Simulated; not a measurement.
# Ga11GeP12 at 2 levels of theory: results, times and hardware

The system is a supercell of composition Ga11GeP12 with a charge of +1 per cell. A run at the HSE06 level (24 atoms, 1×1×1 shifted k mesh) finished in 7.6 s, on one NVIDIA H100 GPU and 4 threads of an AMD EPYC 7R13 (Zen 3). Every run below took under a minute.

Cell: 24 atoms, edges of 7.691, 7.691 and 11.537 Å, angles of 60°, 20.11 Å³ per atom. Single points with forces, populations and analysis of states, run with an electronic-structure code. Settings: a 1×1×1 shifted k mesh; no spin polarisation; symmetry off.

| Method | Basis | Gap (eV) | Largest force (eV/Å) | Wall time | Hardware |
| --- | --- | --- | --- | --- | --- |
| r²SCAN | PAW, 500 eV | 2.10 | 0.096 | 14 s | 4 threads, AMD EPYC 7R13 (Zen 3) |
| HSE06 | PAW, 420 eV | – | 0.156 | 7.6 s | 1 × NVIDIA H100 + 4 threads, AMD EPYC 7R13 (Zen 3) |

No ratio is drawn from the two times, since the runs differ in hardware and settings. At one k point in this cell, the results of HSE06 may be off.

The HSE06 run was launched with `dft run in.yaml --threads 4 --pin off --max-ram 42750MiB --runs-dir r --events-out ev --progress --plain --backend cuda --devices 0, --max-vram 37GiB`.

Times are wall-clock times, each measured once on a shared host, where other jobs can slow it. Other jobs may have used the GPU too. The program was a development build of December 2026, and later builds may differ in speed. Gaps lie between the cell's highest filled and lowest empty level on the k mesh. The 1×1×1 mesh is coarse, and a denser one would cost more. Results belong to these settings; their convergence is not shown here.
